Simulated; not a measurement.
# C9H12: results and run times by method

C9H12 (SMILES C=CC1C=CC(C)=CC1) has 21 atoms, and is taken here as neutral and with spin multiplicity 1. A run at the r²SCAN-D4/def2-SVP level (186 basis functions) took 4.5 s, on 4 threads of an Arm Neoverse V1.

Neighbour distances: C–C 1.32 to 1.54 Å, C–H 1.08 to 1.10 Å. Single points, run with an electronic-structure code. Each run used 4 threads of an Arm Neoverse V1.

| Method | Basis | Energy (hartree) | Wall time | Notes |
| --- | --- | --- | --- | --- |
| r²SCAN-D4 | def2-SVP (186 functions) | −349.65652 | 4.5 s | no search from other starts |
| HF | STO-3G (57 functions) | −343.55668 | 0.51 s |  |

No ratio is drawn from the two times, since the runs differ in settings.

The r²SCAN-D4/def2-SVP run was launched with `dft run input.yaml --threads 4 --pin off --max-ram 8700MiB --events-out events.jsonl --progress --plain --runs-dir runs`.

Each time is the wall time of a single run on a host shared with other jobs, which makes it rough. The program was a development build of December 2026, and later builds may differ in speed. Unless noted, its times include a search for a lower state from other starts. The results hold for the settings shown, and need not be converged.
